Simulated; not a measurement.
# The cost of calculations on CH6AlOSn

CH6AlOSn has 10 atoms, and is taken here with a charge of +1 and with spin multiplicity 1. A run at the r²SCAN-D4/def2-SVP level (102 basis functions) finished in 3.6 s, on 2 threads of an Intel Xeon at 2.5 GHz (Skylake/Cascade Lake). Every run below took under ten seconds.

Neighbour distances include: Al–Sn 2.89 Å, Sn–O 2.42 Å, Al–O 1.77 Å, Al–C 1.96 Å. Single points, run with an electronic-structure code. Each one ran with 2 threads of an Intel Xeon at 2.5 GHz (Skylake/Cascade Lake).

| Method | Basis | Energy (hartree) | Wall time | Notes |
| --- | --- | --- | --- | --- |
| r²SCAN-D4 | def2-SVP (102 functions) | −573.28801 | 3.6 s | no search from other starts; core potential |
| HF | STO-3G (52 functions) | −6316.88651 | 1.3 s |  |

No cost ratio is given, since the runs differ in settings.

The r²SCAN-D4/def2-SVP run was launched with `dft run input.yaml --threads 2 --pin off --max-ram 4350MiB --events-out events.jsonl --progress --plain --runs-dir runs`.

Times are wall-clock times, each measured once on a host shared with other jobs, which makes it rough. The times of the program are those of a development build of December 2026. Unless noted, its times include a search for a lower state from other starts. Results belong to these settings; their convergence is not shown here.
